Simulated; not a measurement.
# The cost of calculations on C2H9InSi

C2H9InSi (SMILES [CH3][In]([CH3])[SiH3]) has 13 atoms, and is taken here as neutral and with spin multiplicity 1. A run at the CCSD(T)/def2-TZVPP level (280 basis functions) needed 1.8 min, on 4 threads of an AMD EPYC 9R45 (Zen 5). Every run below took under five minutes.

Neighbour distances: In–Si 2.58 Å, In–C 2.16 Å, Si–H 1.49 Å, C–H 1.09 Å. Single points, computed with an electronic-structure code. Settings: core potential. Each run used 4 threads of an AMD EPYC 9R45 (Zen 5).

| Method | Basis | Energy (hartree) | Correlation energy (hartree) | HOMO–LUMO gap (eV) | Dipole (D) | Wall time | Notes |
| --- | --- | --- | --- | --- | --- | --- | --- |
| LDA | def2-TZVPP (280 functions) | −558.99294 | – | 3.49 | – | 0.80 s |  |
| revPBE-D4 | def2-TZVPP (280 functions) | −561.26847 | – | 3.64 | – | 1.2 s |  |
| B97M-V | def2-TZVPP (280 functions) | −561.20775 | – | 3.83 | – | 4.3 s |  |
| r²SCAN-D4 | def2-TZVPP (280 functions) | −561.27128 | – | 4.00 | 1.04 | 2.5 s | also forces |
| BHLYP-D4 | def2-TZVPP (280 functions) | −561.15575 | – | 6.88 | – | 1.7 s |  |
| HSE06-D4 | def2-TZVPP (280 functions) | −561.04599 | – | 4.57 | – | 1.9 s |  |
| PBE0-D4 | def2-TZVPP (280 functions) | −561.06026 | – | 5.32 | – | 1.7 s |  |
| B2PLYP | def2-TZVPP (280 functions) | −560.85902 | – | – | – | 3.0 s | 11 frozen orbitals |
| MP2 | def2-QZVPP (536 functions) | −560.16222 | −1.00774 | – | – | 12 s | 11 frozen orbitals |
| RPA@PBE | def2-TZVPP (280 functions) | −560.39749 | −1.31287 | – | – | 3.5 s | 11 frozen orbitals |
| CCSD(T) | def2-TZVPP (280 functions) | −560.00469 | −0.86436 | – | – | 1.8 min | 11 frozen orbitals |

At the same numerical settings on the same kind of machine, B2PLYP/def2-TZVPP took about 2.5 times as long as revPBE-D4/def2-TZVPP, RPA@PBE/def2-TZVPP about 2.9 times and CCSD(T)/def2-TZVPP about 89 times. No ratio to revPBE-D4/def2-TZVPP is drawn for r²SCAN-D4/def2-TZVPP or MP2/def2-QZVPP, since the runs differ in settings.

The CCSD(T)/def2-TZVPP run was launched with `dft run in.yaml --threads 4 --pin off --events-out ev --progress --plain --max-ram 10444MiB`.

Each time is the wall time of a single run on a host shared with other jobs, which makes it rough. The program was a development build of December 2026, and later builds may differ in speed. Unless noted, its times include a search for a lower state from other starts. The results hold for the settings shown, and need not be converged.
